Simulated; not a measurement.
# C4H2N2OSe: results and run times by method

C4H2N2OSe (SMILES N#Cc1nc([SeH])co1) has 10 atoms, and is taken here as neutral and with spin multiplicity 1. A run at the CCSD(T)/def2-SVP level (140 basis functions) took 33 s, on 4 threads of an Arm Neoverse V1. Every run below took under a minute.

Neighbour distances include: C–Se 1.89 Å, C–O 1.34 to 1.35 Å, C–N 1.16 to 1.37 Å, C–C 1.37 to 1.42 Å. Single points, run with an electronic-structure code. Each run used 4 threads of an Arm Neoverse V1.
- MP2 (def2-TZVPP, 293 functions; 16 frozen orbitals): 8.4 s; energy −2737.80896 hartree, correlation energy −1.49761 hartree
- CCSD(T) (def2-SVP, 140 functions; 16 frozen orbitals): 33 s; energy −2736.92781 hartree, correlation energy −1.30397 hartree

No ratio is drawn from the two times, since the runs differ in settings.

Another geometry was used too. Neighbour distances include: C–Se 1.87 Å, C–O 1.34 to 1.35 Å, C–N 1.14 to 1.36 Å, C–C 1.37 to 1.41 Å. Single point, run with an electronic-structure code. Settings: def2-SVP (140 functions); no search from other starts. r²SCAN-D4 took 1.9 s on 4 threads of an Arm Neoverse V1. Result: energy −2739.12282 hartree.

The CCSD(T)/def2-SVP run was launched with `dft run input.yaml --threads 4 --pin off --max-ram 7830MiB --events-out events.jsonl --progress --plain --runs-dir runs`.

Times are wall-clock times, each measured once on a shared host, where other jobs can slow it. The program was a development build of December 2026, and later builds may differ in speed. Unless noted, its times include a search for a lower state from other starts. The results hold for the settings shown, and need not be converged.
